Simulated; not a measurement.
Timings for CH4InO: HF and r²SCAN

CH4InO (SMILES [CH2-][InH][OH]) has 7 atoms, and is taken here with a charge of −1 and with spin multiplicity 1. A run at the r²SCAN-D4/def2-SVPD level (107 basis functions) finished in 1.7 s, on 2 threads of an Arm Neoverse V2. Every run below took under ten seconds.

Neighbour distances include: In–O 2.09 Å, In–C 2.19 Å, In–H 2.07 Å, O–H 0.96 Å. Single points, run with an electronic-structure code. Hardware for each run: 2 threads of an Arm Neoverse V2.

Method     Basis                      Energy (hartree)  Wall time  Notes
r²SCAN-D4  def2-SVPD (107 functions)  −305.75573        1.7 s      no search from other starts; core potential
HF         STO-3G (41 functions)      −5796.13614       0.26 s

No ratio is drawn from the two times, since the runs differ in settings.

The r²SCAN-D4/def2-SVPD run was launched with:
    dft run input.yaml --threads 2 --pin off --max-ram 4350MiB --events-out events.jsonl --progress --plain --runs-dir runs

Each time is the wall time of a single run on a shared host, where other jobs can slow it. The times of the program are those of a development build of December 2026. Unless noted, its times include a search for a lower state from other starts. The results hold for the settings shown, and need not be converged.
